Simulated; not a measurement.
# The cost of calculations on CF4

The system is a crystal of composition CF4. A run at the PBE0 level (10 atoms, 4×4×2 k mesh) needed 42 s, on 4 threads of an AMD EPYC 9R14 (Zen 4).

Starting cell: 10 atoms, space group C2/c, edges of 4.629, 4.629 and 8.218 Å, angles of 116.5°, 116.5° and 53.7°, 12.28 Å³ per atom. Relaxations of cell and atoms, computed with an electronic-structure code. Settings: a 6×6×4 k mesh; no spin polarisation.
- PBE (plane waves to 420 eV with PAW): 8.1 min on 1 thread of an Arm Neoverse V1; relaxed volume 17.69 Å³/atom, gap 8.85 eV
- PBEsol (plane waves to 420 eV with PAW): 72 s on 4 threads of an Arm Neoverse V2; relaxed volume 17.31 Å³/atom, gap 9.05 eV
- r²SCAN (plane waves to 500 eV with PAW): 31 s on 4 threads of an Arm Neoverse V2; relaxed volume 13.40 Å³/atom, gap 10.36 eV

No ratio to PBE is drawn for r²SCAN, since the runs differ in hardware and settings.

Another cell: 10 atoms, space group C2/c, edges of 4.760, 4.760 and 8.435 Å, angles of 116.6°, 116.6° and 53.8°, 13.34 Å³ per atom. Single point with forces, stress, DOS, Bader charges, populations and fields on a grid, computed with an electronic-structure code. Settings: plane waves to 420 eV with PAW (an earlier set); a 4×4×2 k mesh; no spin polarisation. PBE0 took 42 s on 4 threads of an AMD EPYC 9R14 (Zen 4). Result: gap 12.61 eV, pressure −1.0 GPa, largest force 0.477 eV/Å.

The PBE0 run was launched with `dft run input.yaml --threads 4 --pin off --max-ram 10240MiB --backend cpu --events-out ev --progress --plain --runs-dir out`.

Each time is the wall time of a single run on a shared host, where other jobs can slow it. The program was a development build of December 2026, and later builds may differ in speed. Gaps are read on the k mesh, which can miss the band edges. Results belong to these settings; their convergence is not shown here.
